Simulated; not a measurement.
# What HF and r²SCAN cost for CH7GaSZn

CH7GaSZn (SMILES C[SH+][GaH2-][ZnH]) has 11 atoms, and is taken here as neutral and with spin multiplicity 1. A run at the r²SCAN-D4/def2-SVP level (130 basis functions) needed 3.3 s, on 2 threads of an Arm Neoverse V1.

Neighbour distances include: Zn–Ga 2.42 Å, Ga–S 2.61 Å, C–S 1.82 Å, Ga–H 1.60 to 1.62 Å. Single points, computed with an electronic-structure code. Each one ran with 2 threads of an Arm Neoverse V1.

| Method | Basis | Energy (hartree) | Wall time | Notes |
| --- | --- | --- | --- | --- |
| r²SCAN-D4 | def2-SVP (130 functions) | −4143.99421 | 3.3 s | no search from other starts |
| HF | STO-3G (57 functions) | −4092.72806 | 5.7 s |  |

No ratio is drawn from the two times, since the runs differ in settings.

The r²SCAN-D4/def2-SVP run was launched with `dft run input.yaml --threads 2 --pin off --max-ram 4350MiB --events-out events.jsonl --progress --plain --runs-dir runs`.

Each time is the wall time of a single run on a shared host, where other jobs can slow it. The times of the program are those of a development build of December 2026. Unless noted, its times include a search for a lower state from other starts. Results belong to these settings; their convergence is not shown here.
